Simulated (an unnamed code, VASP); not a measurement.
Timings for BeBr2: PBE, G₀W₀@PBE and more

The system is a crystal of composition BeBr2. A run at the G₀W₀@PBE level (3 atoms, 6×6×4 k mesh) finished in 41 s in the unnamed code, on one NVIDIA H100 GPU and 2 threads of an AMD EPYC 7R13 (Zen 3).

Cell: 3 atoms, space group P-3m1, edges of 3.485, 3.485 and 6.100 Å, angles of 90°, 90° and 120°, 21.39 Å³ per atom. Single points, computed with the unnamed code. Settings: no spin polarisation.

Method      Basis        k mesh   Gap (eV)  Pressure (GPa)  Largest force (eV/Å)  Wall time  Hardware                                            Notes
PBE         PAW, 420 eV  12×12×4  4.26      1.3             0.053                 3.9 s      2 threads, Arm Neoverse N1                          also forces, stress and bands on a path
r²SCAN      PAW, 500 eV  12×12×4  4.85      0.8             0.033                 9.5 s      2 threads, Arm Neoverse N1                          also forces, stress and bands on a path
HSE06       PAW, 420 eV  6×6×4    5.36      0.1             0.197                 62 s       2 threads, Arm Neoverse V1                          also forces, stress and bands on a path
PBE0        PAW, 420 eV  6×6×4    6.08      0.2             0.186                 61 s       2 threads, Arm Neoverse V1                          also forces, stress and bands on a path
G₀W₀@HSE06  PAW, 420 eV  6×6×4    6.51      –               –                     47 s       1 × NVIDIA H100 + 2 threads, AMD EPYC 7R13 (Zen 3)  351 empty bands; screening to 180 eV; contour deformation
G₀W₀@PBE    PAW, 420 eV  6×6×4    6.10      –               –                     41 s       1 × NVIDIA H100 + 2 threads, AMD EPYC 7R13 (Zen 3)  682 empty bands; screening to 260 eV; contour deformation
G₀W₀@PBE0   PAW, 420 eV  6×6×4    6.70      –               –                     66 s       1 × NVIDIA H100 + 2 threads, AMD EPYC 7R13 (Zen 3)  351 empty bands; screening to 180 eV; contour deformation

No ratio to PBE is drawn for the higher levels, since the runs differ in hardware or settings. The 6.51 eV of G₀W₀@HSE06 is a quasiparticle gap; its starting point has 5.36 eV.

The cell is the same as above. Single points, computed with VASP 6.6.1. Settings: no spin polarisation.

Method    Basis                       k mesh  Gap (eV)  Pressure (GPa)  Largest force (eV/Å)  Notes
PBE       PAW (Be, Br), 600 eV        6×6×2   4.30      1.3             0.049                 also forces, stress and fields on a grid
r²SCAN    PAW (Be, Br), 520 eV        6×6×4   4.84      0.8             0.040                 also forces, stress and fields on a grid
PBE0      PAW (Be, Br), 520 eV        6×6×4   6.10      0.1             0.190                 also forces and stress
G₀W₀@LDA  PAW (Be_GW, Br_GW), 500 eV  6×6×2   5.94      –               –                     249 bands; screening to 140 eV; PRECFOCK = Fast

The 5.94 eV of G₀W₀@LDA is a quasiparticle gap; its starting point has 4.20 eV.

Starting cell: 3 atoms, space group P-3m1, edges of 3.457, 3.457 and 6.421 Å, angles of 90°, 90° and 120°, 22.15 Å³ per atom. Relaxation of cell and atoms, computed with the unnamed code. Settings: plane waves to 500 eV with PAW; a 12×12×4 k mesh; no spin polarisation. r²SCAN+rVV10 took 34 s on 2 threads of an Arm Neoverse V1. Result: relaxed volume 21.37 Å³/atom, gap 4.81 eV.

The r²SCAN+rVV10 run was launched with:
    dft run input.yaml --threads 2 --pin off --max-ram 2211MiB --backend cpu --events-out ev --progress --plain --runs-dir out

Times are wall-clock times, each measured once on a shared host, where other jobs can slow it. Other jobs may have used the GPU too. The times of the unnamed code are those of a development build of December 2026. Gaps are read on the k mesh, which can miss the band edges. The results hold for the settings shown, and need not be converged.
